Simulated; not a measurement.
# How long does r²SCAN take for KSiPHS?

KSiPHS (SMILES [S][Si]1=[PH+][K-]1) has 5 atoms, and is taken here as neutral and with spin multiplicity 2. A run at the r²SCAN-D4/def2-SVP level (83 basis functions) needed 18 s, on 1 thread of an Intel Xeon at 2.5 GHz (Skylake/Cascade Lake).

Neighbour distances include: K–P 2.97 Å, K–Si 3.27 Å, Si–S 2.01 Å, Si–P 2.20 Å. Single points, run with an electronic-structure code. Settings: unrestricted. Each one ran with 1 thread of an Intel Xeon at 2.5 GHz (Skylake/Cascade Lake).
- r²SCAN-D4 (def2-SVP, 83 functions; no search from other starts): 18 s; energy −1629.08213 hartree
- HF (STO-3G, 41 functions): 24 s; energy −1609.31285 hartree

No cost ratio is given, since the runs differ in settings. ⟨S²⟩ of the unrestricted determinant reaches 1.52, against 0.75 for a pure spin state. A busy host probably lengthened the run of HF/STO-3G.

The r²SCAN-D4/def2-SVP run was launched with `dft run input.yaml --threads 1 --pin off --max-ram 2610MiB --events-out events.jsonl --progress --plain --runs-dir runs`.

Each time is the wall time of a single run on a shared host, where other jobs can slow it. The times of the program are those of a development build of December 2026. Unless noted, its times include a search for a lower state from other starts. The results hold for the settings shown, and need not be converged.
